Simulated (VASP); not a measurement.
# How long does r²SCAN take for Be?

The system is a crystal of composition Be. A relaxation of cell and atoms at the r²SCAN level (4 atoms, 12×12×18 k mesh) took 5.0 min in VASP, with 1 MPI rank on an Intel Xeon. Every run below took under ten minutes.

Starting cell: 4 atoms, space group P4_2/mnm, edges of 3.747, 3.747 and 2.281 Å, angles of 90°, 8.01 Å³ per atom. Relaxations of cell and atoms, run with VASP 6.6.1. Settings: plane waves to 600 eV with PAW (Be); a 12×12×18 k mesh; no spin polarisation.

| Method | Relaxed volume (Å³/atom) | Gap (eV) | Wall time | Hardware |
| --- | --- | --- | --- | --- |
| PBE | 8.03 | none | 83 s | 1 MPI rank, Intel Xeon 6975P-C (Granite Rapids) |
| PBEsol | 7.96 | none | 4.8 min | 1 MPI rank, Intel Xeon Platinum 8259CL (Cascade Lake) |
| r²SCAN | 8.02 | none | 5.0 min | 1 MPI rank, Intel Xeon |

No ratio to PBE is drawn for r²SCAN, since the runs differ in hardware. The cell relaxes to 8.02 Å³ per atom with r²SCAN, against 7.96 with PBEsol. The time of r²SCAN includes a first step with PBE, which took 22 s. A busy host probably lengthened the run of PBE.

Each step of the r²SCAN run was launched with `mpirun -np 1 vasp_std > vasp.out`.

Times are wall-clock times, each measured once on a host shared with other jobs, which makes it rough. Results belong to these settings; their convergence is not shown here.
